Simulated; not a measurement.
What r²SCAN and CCSD(T) cost for CH3AlSiSn

CH3AlSiSn has 7 atoms, and is taken here as neutral and with spin multiplicity 1. A run at the CCSD(T)/def2-SVP level (91 basis functions) finished in 11 s, on 1 thread of an Arm Neoverse V1. Every run below took under a minute.

Neighbour distances include: Sn–Si 2.62 Å, Al–Sn 2.77 Å, Al–Si 2.80 Å, Si–C 1.79 Å. Single points, computed with an electronic-structure code. Settings: core potential. Hardware for each run: 1 thread of an Arm Neoverse V1.

Method   Basis                       Energy (hartree)  Correlation energy (hartree)  HOMO–LUMO gap (eV)  Dipole (D)  Wall time  Notes
PBE0     def2-TZVPD (206 functions)  −785.84361        –                             2.94                0.80        17 s       also forces
MP2      def2-TZVPP (207 functions)  −784.45211        −0.66003                      –                   –           14 s       15 frozen orbitals
CCSD(T)  def2-SVP (91 functions)     −783.99625        −0.43955                      –                   –           11 s       15 frozen orbitals

No ratio to PBE0/def2-TZVPD is drawn for MP2/def2-TZVPP or CCSD(T)/def2-SVP, since the runs differ in settings.

Another geometry was used too. Neighbour distances include: Sn–Si 2.54 Å, Al–Sn 2.70 Å, Al–Si 2.86 Å, Si–C 1.82 Å. Single point, run with an electronic-structure code. Settings: def2-SVP (91 functions); no search from other starts; core potential. r²SCAN-D4 took 3.6 s on 1 thread of an Arm Neoverse V1. Result: energy −785.88812 hartree.

The CCSD(T)/def2-SVP run was launched with:
    dft run input.yaml --threads 1 --pin off --max-ram 2610MiB --events-out events.jsonl --progress --plain --runs-dir runs

Each time is the wall time of a single run on a shared host, where other jobs can slow it. The times of the program are those of a development build of December 2026. Unless noted, its times include a search for a lower state from other starts. Results belong to these settings; their convergence is not shown here.
